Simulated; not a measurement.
# The cost of calculations on MgSi15C16H

The system is a supercell of composition MgSi15C16H with a charge of +1 per cell. A run at the HSE06 level (33 atoms, 1×1×1 shifted k mesh) finished in 14 s, on 8 threads of an Arm Neoverse V2, building on an earlier run.

Cell: 33 atoms, edges of 6.188, 6.188 and 10.129 Å, angles of 90°, 90° and 120°, 10.18 Å³ per atom. Single points with forces, run with an electronic-structure code. Settings: a 1×1×1 shifted k mesh; no spin polarisation. Hardware for each run: 8 threads of an Arm Neoverse V2.
- LDA (plane waves to 420 eV with PAW (an earlier set)): 1.5 s; gap 0.46 eV, largest force 0.225 eV/Å
- PBE (plane waves to 550 eV with PAW (an earlier set)): 2.5 s; gap 0.47 eV, largest force 0.017 eV/Å
- r²SCAN (plane waves to 500 eV with PAW (an earlier set)): 3.2 s; gap 0.50 eV, largest force 0.416 eV/Å
- HSE06 (plane waves to 420 eV with PAW (an earlier set); started from an earlier run; also populations and analysis of states): 14 s; largest force 0.278 eV/Å

No ratio to PBE is drawn for r²SCAN or HSE06, since the runs differ in settings. At one k point in this cell, the results of HSE06 may be off.

The HSE06 run was launched with `dft run input.yaml --threads 8 --pin off --max-ram 19783MiB --backend cpu --events-out ev --progress --plain --runs-dir out`.

Times are wall-clock times, each measured once on a shared host, where other jobs can slow it. The program was a development build of December 2026, and later builds may differ in speed. Gaps lie between the cell's highest filled and lowest empty level on the k mesh. The 1×1×1 mesh is coarse, and a denser one would cost more. The results hold for the settings shown, and need not be converged.
